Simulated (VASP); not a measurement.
# What PBE and r²SCAN cost for RaB

The system is a crystal of composition RaB. A run at the r²SCAN level (2 atoms, 10×10×10 k mesh) took 2.1 min in VASP, with 1 MPI rank on an Intel Xeon. Every run below took under five minutes.

Cell: 2 atoms, space group Fm-3m, edges of 4.462 Å, angles of 60°, 31.40 Å³ per atom. Single points, computed with VASP 6.6.1. Settings: a 10×10×10 k mesh; no spin polarisation. Each run used 1 MPI rank on an Intel Xeon.
- LDA (plane waves to 500 eV with PAW (B, Ra_sv)): 27 s; no gap, pressure −2.8 GPa
- PBE (plane waves to 500 eV with PAW (B, Ra_sv)): 29 s; no gap, pressure −0.2 GPa
- r²SCAN (plane waves to 550 eV with PAW (B, Ra_sv)): 2.1 min; no gap, pressure 0.0 GPa

No ratio to PBE is drawn for r²SCAN, since the runs differ in settings. The time of r²SCAN includes a first step with PBE, which took 28 s.

Each step of the r²SCAN run was launched with `mpirun -np 1 vasp_std > vasp.out`.

Each time is the wall time of a single run on a shared host, where other jobs can slow it. Results belong to these settings; their convergence is not shown here.
